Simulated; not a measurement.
What HF and r²SCAN cost for C5H7GeNO

C5H7GeNO (SMILES O=Cn1ccc[c]1[GeH3]) has 15 atoms, and is taken here as neutral and with spin multiplicity 1. A run at the r²SCAN-D4/def2-SVP level (165 basis functions) finished in 7.5 s, on 2 threads of an Arm Neoverse N1. Every run below took under ten seconds.

Neighbour distances include: Ge–C 1.94 Å, C–O 1.20 Å, C–N 1.36 to 1.39 Å, C–C 1.36 to 1.42 Å. Single points, computed with an electronic-structure code. Each run used 2 threads of an Arm Neoverse N1.

Method     Basis                     Energy (hartree)  HOMO–LUMO gap (eV)  Wall time  Notes
r²SCAN-D4  def2-SVP (165 functions)  −2401.02267       3.84                7.5 s      no search from other starts
HF         STO-3G (60 functions)     −2370.41320       –                   0.97 s

No ratio is drawn from the two times, since the runs differ in settings.

The r²SCAN-D4/def2-SVP run was launched with:
    dft run input.yaml --threads 2 --pin off --max-ram 5220MiB --events-out events.jsonl --progress --plain --runs-dir runs

Times are wall-clock times, each measured once on a shared host, where other jobs can slow it. The times of the program are those of a development build of December 2026. Unless noted, its times include a search for a lower state from other starts. The results hold for the settings shown, and need not be converged.
